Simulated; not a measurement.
# Timings for CH3AlFNa: PBE, CCSD(T) and more

CH3AlFNa has 7 atoms, and is taken here as neutral and with spin multiplicity 1. A run at the CCSD(T)/def2-TZVPP level (178 basis functions) finished in 51 s, on 2 threads of an Arm Neoverse V1.

Neighbour distances include: Na–Al 2.84 Å, Al–F 1.73 Å, Na–F 2.31 Å, Al–C 1.85 Å. Single points, run with an electronic-structure code. Settings: def2-TZVPP (178 functions). Each run used 2 threads of an Arm Neoverse V1.

| Method | Energy (hartree) | Correlation energy (hartree) | HOMO–LUMO gap (eV) | Wall time | Notes |
| --- | --- | --- | --- | --- | --- |
| PBE-D4 | −544.20634 | – | – | 2.2 s |  |
| r²SCAN-D4 | −544.48845 | – | – | 4.8 s |  |
| B3LYP-D4 | −544.65841 | – | – | 2.9 s |  |
| PBE0-D4 | −544.24743 | – | 3.57 | 3.0 s |  |
| ωB97M-V | −544.53010 | – | – | 12 s |  |
| CCSD(T) | −543.68476 | −0.73577 | – | 51 s | 8 frozen orbitals |

With matching settings and hardware, r²SCAN-D4 took about 2.2 times as long as PBE-D4, ωB97M-V about 5.6 times and CCSD(T) about 24 times.

The CCSD(T) run was launched with `dft run in.yaml --threads 2 --pin off --events-out ev --progress --plain --max-ram 4352MiB`.

Times are wall-clock times, each measured once on a shared host, where other jobs can slow it. The times of the program are those of a development build of December 2026. Unless noted, its times include a search for a lower state from other starts. Results belong to these settings; their convergence is not shown here.
